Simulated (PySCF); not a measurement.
How long does PBE0 take for C3H12O3Si2?

C3H12O3Si2 (SMILES CCO[SiH](OC)[SiH2]O) has 20 atoms, and is taken here as neutral and with spin multiplicity 1. An NMR calculation at the PBE0/6-31G* level (144 basis functions) needed 23 s in PySCF, on 1 thread of an Arm Neoverse V1.

Neighbour distances include: Si–Si 2.28 Å, Si–O 1.63 to 1.64 Å, C–O 1.40 Å, C–C 1.52 Å. NMR calculation, run with PySCF 2.14.0 (with in-house routines). Settings: 6-31G* (144 functions); density fitting. PBE0 took 23 s on 1 thread of an Arm Neoverse V1. Result: mean C shielding 153.9 ppm, mean H shielding 29.06 ppm, HOMO–LUMO gap 7.09 eV.

Another geometry was used too. Neighbour distances include: Si–Si 2.35 Å, Si–O 1.62 Å, C–O 1.40 Å, C–C 1.53 Å. Single point, computed with PySCF 2.14.0 (with in-house routines). Settings: 6-31+G* (176 functions); density fitting. CAM-B3LYP took 20 s on 1 thread of an Arm Neoverse V1. Result: energy −926.09314 hartree, HOMO–LUMO gap 8.55 eV, dipole 1.12 D.

Each time is the wall time of a single run on a host shared with other jobs, which makes it rough. Results belong to these settings; their convergence is not shown here.
